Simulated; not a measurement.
# CaGe2O5 at 2 levels of theory: results, times and hardware

The system is a crystal of composition CaGe2O5. A run at the r²SCAN level (16 atoms, 5×5×4 k mesh) took 23 s, on 1 thread of an AMD EPYC 9R45 (Zen 5). Every run below took under a minute.

Cell: 16 atoms, space group C2/c, edges of 5.491, 5.491 and 6.896 Å, angles of 103.6°, 103.6° and 106.6°, 11.45 Å³ per atom. Single points with forces, stress, populations and field gradients, run with an electronic-structure code. Settings: a 5×5×4 k mesh; no spin polarisation. Hardware for each run: 1 thread of an AMD EPYC 9R45 (Zen 5).

| Method | Basis | Gap (eV) | Pressure (GPa) | Largest force (eV/Å) | Wall time |
| --- | --- | --- | --- | --- | --- |
| PBE | PAW, 420 eV | 2.80 | 6.4 | 0.404 | 12 s |
| r²SCAN | PAW, 500 eV | 3.43 | −0.9 | 0.083 | 23 s |

No cost ratio is given, since the runs differ in settings.

The r²SCAN run was launched with `dft run input.yaml --threads 1 --pin off --max-ram 3072MiB --backend cpu --events-out ev --progress --plain --runs-dir out`.

Each time is the wall time of a single run on a shared host, where other jobs can slow it. The program was a development build of December 2026, and later builds may differ in speed. Gaps are read on the k mesh, which can miss the band edges. Results belong to these settings; their convergence is not shown here.
